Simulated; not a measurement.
# AlSiH5O2: results and run times by method

AlSiH5O2 (SMILES [OH][AlH2-][O+]=[SiH2]) has 9 atoms, and is taken here as neutral and with spin multiplicity 1. A run at the r²SCAN-D4/def2-SVP level (89 basis functions) took 4.5 s, on 1 thread of an Arm Neoverse N1. Every run below took under ten seconds.

Neighbour distances include: Si–O 1.52 Å, Al–O 1.65 to 1.93 Å, Si–H 1.45 Å, Al–H 1.55 Å. Single points, run with an electronic-structure code. Hardware for each run: 1 thread of an Arm Neoverse N1.
- r²SCAN-D4 (def2-SVP, 89 functions; no search from other starts): 4.5 s; energy −684.99706 hartree
- HF (STO-3G, 33 functions): 0.28 s; energy −675.15460 hartree

No cost ratio is given, since the runs differ in settings.

The r²SCAN-D4/def2-SVP run was launched with `dft run input.yaml --threads 1 --pin off --max-ram 2610MiB --events-out events.jsonl --progress --plain --runs-dir runs`.

Each time is the wall time of a single run on a shared host, where other jobs can slow it. The program was a development build of December 2026, and later builds may differ in speed. Unless noted, its times include a search for a lower state from other starts. Results belong to these settings; their convergence is not shown here.
